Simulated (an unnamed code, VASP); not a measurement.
# Mg2BeS3: PBEsol and r²SCAN

The system is a crystal of composition Mg2BeS3. A relaxation of cell and atoms at the r²SCAN+rVV10 level (6 atoms, 6×6×4 k mesh) finished in 52 s in the unnamed code, on 2 threads of an Arm Neoverse V2.

Starting cell: 6 atoms, space group P-6m2, edges of 4.159, 4.159 and 6.720 Å, angles of 90°, 90° and 120°, 16.78 Å³ per atom. Relaxation of cell and atoms, run with the unnamed code. Further output: fields on a grid. Settings: plane waves to 500 eV with PAW; a 6×6×4 k mesh; no spin polarisation. r²SCAN+rVV10 took 52 s on 2 threads of an Arm Neoverse V2. Result: relaxed volume 17.02 Å³/atom, no gap.

The cell is the same as at the start above. Single point with forces and stress, computed with VASP 6.6.1. Settings: plane waves to 520 eV with PAW (Be, Mg, S); a 6×6×4 k mesh; no spin polarisation; PBEsol. Result: no gap, pressure 0.0 GPa, largest force 0.008 eV/Å.

The r²SCAN+rVV10 run was launched with `dft run input.yaml --threads 2 --pin off --max-ram 2211MiB --backend cpu --events-out ev --progress --plain --runs-dir out`.

Times are wall-clock times, each measured once on a host shared with other jobs, which makes it rough. The unnamed code was a development build of December 2026, and later builds may differ in speed. The results hold for the settings shown, and need not be converged.
